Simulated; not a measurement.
# Timings for C5H7BO3: r²SCAN, CCSD(T) and more

C5H7BO3 (SMILES C=CC12[BH2-][O+]1C(=O)OC2) has 16 atoms, and is taken here as neutral and with spin multiplicity 1. A run at the CCSD(T)/def2-SVP level (161 basis functions) finished in 2.6 min, on 2 threads of an Arm Neoverse V1. Every run below took under five minutes.

Neighbour distances include: C–O 1.19 to 1.50 Å, B–O 1.82 Å, C–C 1.34 to 1.54 Å, B–C 1.58 Å. Single points, computed with an electronic-structure code. Each one ran with 2 threads of an Arm Neoverse V1.
- MP2 (def2-TZVPP, 377 functions; 9 frozen orbitals): 48 s; energy −444.40633 hartree, correlation energy −1.59695 hartree
- CCSD(T) (def2-SVP, 161 functions; 9 frozen orbitals): 2.6 min; energy −443.68846 hartree, correlation energy −1.39397 hartree

No cost ratio is given, since the runs differ in settings.

Another geometry was used too. Neighbour distances include: C–O 1.18 to 1.46 Å, B–O 1.62 Å, C–C 1.32 to 1.53 Å, B–C 1.57 Å. Single point, run with an electronic-structure code. Settings: def2-SVP (161 functions); no search from other starts. r²SCAN-D4 took 5.4 s on 2 threads of an Arm Neoverse V1. Result: energy −444.63783 hartree, HOMO–LUMO gap 5.56 eV.

The CCSD(T)/def2-SVP run was launched with `dft run input.yaml --threads 2 --pin off --max-ram 5220MiB --events-out events.jsonl --progress --plain --runs-dir runs`.

Each time is the wall time of a single run on a host shared with other jobs, which makes it rough. The program was a development build of December 2026, and later builds may differ in speed. Unless noted, its times include a search for a lower state from other starts. The results hold for the settings shown, and need not be converged.
